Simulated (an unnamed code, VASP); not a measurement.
# CsLuF4 at 2 levels of theory: results, times and hardware

The system is a periodic cell of composition CsLuF4. A relaxation of cell and atoms at the r²SCAN+rVV10 level (6 atoms, 4×4×4 k mesh) finished in 4.7 min in the unnamed code, on 2 threads of an AMD EPYC 9R45 (Zen 5).

Starting cell: 6 atoms, edges of 8.011 Å, angles of 122.5°, 122.5° and 85.6°, 58.08 Å³ per atom. Relaxation of cell and atoms, computed with the unnamed code. Further output: fields on a grid. Settings: plane waves to 500 eV with PAW; a 4×4×4 k mesh; no spin polarisation. r²SCAN+rVV10 took 4.7 min on 2 threads of an AMD EPYC 9R45 (Zen 5). Result: relaxed volume 59.57 Å³/atom, gap 6.45 eV.

The cell is the same as at the start above. Single point with forces and stress, computed with VASP 6.6.1. Settings: plane waves to 600 eV with PAW (Cs_sv, F, Lu); a 6×6×6 k mesh; no spin polarisation; PBEsol with 1 MPI rank on an AMD EPYC (Zen 5). Result: gap 5.88 eV, pressure 0.1 GPa, largest force 0.154 eV/Å.

The r²SCAN+rVV10 run was launched with `dft run input.yaml --threads 2 --pin off --max-ram 2211MiB --backend cpu --events-out ev --progress --plain --runs-dir out`.

Times are wall-clock times, each measured once on a host shared with other jobs, which makes it rough. The unnamed code was a development build of December 2026, and later builds may differ in speed. Gaps are read on the k mesh, which can miss the band edges. Results belong to these settings; their convergence is not shown here.
